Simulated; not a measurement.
# GaHSeO at 6 levels of theory: results, times and hardware

GaHSeO has 4 atoms, and is taken here as neutral and with spin multiplicity 1. A run at the CCSD(T)/def2-TZVPP level (141 basis functions) needed 45 s, on 2 threads of an Arm Neoverse V1.

Neighbour distances: Ga–Se 2.47 Å, Se–O 1.90 Å, Ga–O 2.26 Å, O–H 0.96 Å. Single points, computed with an electronic-structure code. Settings: def2-TZVPP (141 functions). Each run used 2 threads of an Arm Neoverse V1.
- PBE-D4: 2.0 s; energy −4401.56744 hartree
- r²SCAN-D4: 4.8 s; energy −4402.22401 hartree
- B3LYP-D4: 3.2 s; energy −4402.38011 hartree
- PBE0-D4: 3.1 s; energy −4401.66994 hartree, HOMO–LUMO gap 4.63 eV
- ωB97M-V: 12 s; energy −4402.02894 hartree
- CCSD(T) (19 frozen orbitals): 45 s; energy −4399.32971 hartree, correlation energy −0.74830 hartree

At the same numerical settings on the same kind of machine, r²SCAN-D4 took about 2.4 times as long as PBE-D4, ωB97M-V about 6.0 times and CCSD(T) about 22 times.

The CCSD(T) run was launched with `dft run in.yaml --threads 2 --pin off --events-out ev --progress --plain --max-ram 4352MiB`.

Each time is the wall time of a single run on a shared host, where other jobs can slow it. The program was a development build of December 2026, and later builds may differ in speed. Unless noted, its times include a search for a lower state from other starts. The results hold for the settings shown, and need not be converged.
